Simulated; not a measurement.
# The cost of calculations on HfPd

The system is a crystal of composition HfPd. A relaxation of cell and atoms at the r²SCAN level (4 atoms, 14×14×10 k mesh) finished in 4.1 min, on 4 threads of an Arm Neoverse V2.

Starting cell: 4 atoms, space group Cmcm, edges of 5.455, 5.455 and 4.372 Å, angles of 90°, 90° and 144.6°, 18.82 Å³ per atom. Relaxations of cell and atoms, computed with an electronic-structure code. Settings: a 14×14×10 k mesh; no spin polarisation.

| Method | Basis | Relaxed volume (Å³/atom) | Gap (eV) | Wall time | Hardware |
| --- | --- | --- | --- | --- | --- |
| PBE | PAW, 420 eV | 18.86 | none | 6.5 min | 1 thread, Arm Neoverse V1 |
| r²SCAN | PAW, 500 eV | 18.50 | none | 4.1 min | 4 threads, Arm Neoverse V2 |

No cost ratio is given, since the runs differ in hardware and settings.

The r²SCAN run was launched with `dft run input.yaml --threads 4 --pin off --max-ram 8192MiB --backend cpu --events-out ev --progress --plain --runs-dir out`.

Each time is the wall time of a single run on a shared host, where other jobs can slow it. The program was a development build of December 2026, and later builds may differ in speed. Results belong to these settings; their convergence is not shown here.
